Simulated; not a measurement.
# What PBE and CCSD(T) cost for B10

B10 has 10 atoms, and is taken here as neutral and with spin multiplicity 3, which need not be its ground state. A run at the CCSD(T)/def2-SVP level (140 basis functions) finished in 58 s, on 4 threads of an Arm Neoverse V2, building on an earlier run. Every run below took under a minute.

Neighbour distances: B–B 1.55 to 2.00 Å. Single points, computed with an electronic-structure code. Settings: unrestricted; no search from other starts. Each one ran with 4 threads of an Arm Neoverse V2.

| Method | Basis | Energy (hartree) | Correlation energy (hartree) | Wall time | Notes |
| --- | --- | --- | --- | --- | --- |
| PBE-D4 | def2-TZVP (310 functions) | −247.89838 | – | 7.0 s | started from an earlier run |
| revPBE-D4 | def2-TZVP (310 functions) | −248.26074 | – | 7.0 s | started from an earlier run |
| r²SCAN-D4 | def2-TZVP (310 functions) | −248.12231 | – | 15 s | started from an earlier run |
| HF | STO-3G (50 functions) | −243.19346 | – | 0.35 s |  |
| B3LYP-D4 | def2-TZVP (310 functions) | −248.28934 | – | 13 s | started from an earlier run |
| PBE0-D4 | def2-TZVP (310 functions) | −247.92883 | – | 13 s | started from an earlier run |
| MP2 | def2-TZVP (310 functions) | −247.45707 | −0.92394 | 11 s | 10 frozen orbitals; started from an earlier run |
| CCSD(T) | def2-SVP (140 functions) | −247.15656 | −0.88317 | 58 s | 10 frozen orbitals; started from an earlier run |

No ratio to PBE-D4/def2-TZVP is drawn for the higher levels, because of different settings or a start from an earlier run. ⟨S²⟩ of the unrestricted determinant reaches 2.25, against 2.00 for a pure spin state.

The CCSD(T)/def2-SVP run was launched with `dft run in.yaml --threads 4 --pin off --events-out ev --progress --plain --max-ram 6963MiB`.

Each time is the wall time of a single run on a host shared with other jobs, which makes it rough. The program was a development build of December 2026, and later builds may differ in speed. Results belong to these settings; their convergence is not shown here.
